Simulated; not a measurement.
C3H3BO at 2 levels of theory: results, times and hardware

C3H3BO has 8 atoms, and is taken here as neutral and with spin multiplicity 1. A run at the r²SCAN-D4/def2-SVP level (85 basis functions) took 2.2 s, on 1 thread of an Arm Neoverse V1.

Neighbour distances: B–O 1.19 Å, C–C 1.27 to 1.33 Å, C–H 1.08 Å, B–H 1.14 Å. No bond of normal length joins C3H2 and BHO, which come within 2.39 Å. Single points, computed with an electronic-structure code. Each run used 1 thread of an Arm Neoverse V1.

Method     Basis                    Energy (hartree)  Wall time  Notes
r²SCAN-D4  def2-SVP (85 functions)  −215.74506        2.2 s      no search from other starts
HF         STO-3G (28 functions)    −211.96469        0.16 s

No ratio is drawn from the two times, since the runs differ in settings.

The r²SCAN-D4/def2-SVP run was launched with:
    dft run input.yaml --threads 1 --pin off --max-ram 2610MiB --events-out events.jsonl --progress --plain --runs-dir runs

Each time is the wall time of a single run on a shared host, where other jobs can slow it. The times of the program are those of a development build of December 2026. Unless noted, its times include a search for a lower state from other starts. Results belong to these settings; their convergence is not shown here.
